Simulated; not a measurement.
# How long does r²SCAN take for C2H10N3Y?

C2H10N3Y has 16 atoms, and is taken here as neutral and with spin multiplicity 1. A run at the r²SCAN-D4/def2-SVP level (151 basis functions) took 4.5 s, on 2 threads of an Arm Neoverse V2. Every run below took under ten seconds.

Neighbour distances include: Y–N 2.62 Å, C–N 1.29 to 1.46 Å, Y–H 1.85 to 1.90 Å, N–H 1.01 Å. Single points, computed with an electronic-structure code. Hardware for each run: 2 threads of an Arm Neoverse V2.
- r²SCAN-D4 (def2-SVP, 151 functions; no search from other starts; core potential): 4.5 s; energy −284.45415 hartree, HOMO–LUMO gap 4.22 eV
- HF (STO-3G, 62 functions): 0.60 s; energy −3539.26987 hartree

No ratio is drawn from the two times, since the runs differ in settings.

The r²SCAN-D4/def2-SVP run was launched with `dft run input.yaml --threads 2 --pin off --max-ram 6090MiB --events-out events.jsonl --progress --plain --runs-dir runs`.

Times are wall-clock times, each measured once on a host shared with other jobs, which makes it rough. The program was a development build of December 2026, and later builds may differ in speed. Unless noted, its times include a search for a lower state from other starts. The results hold for the settings shown, and need not be converged.
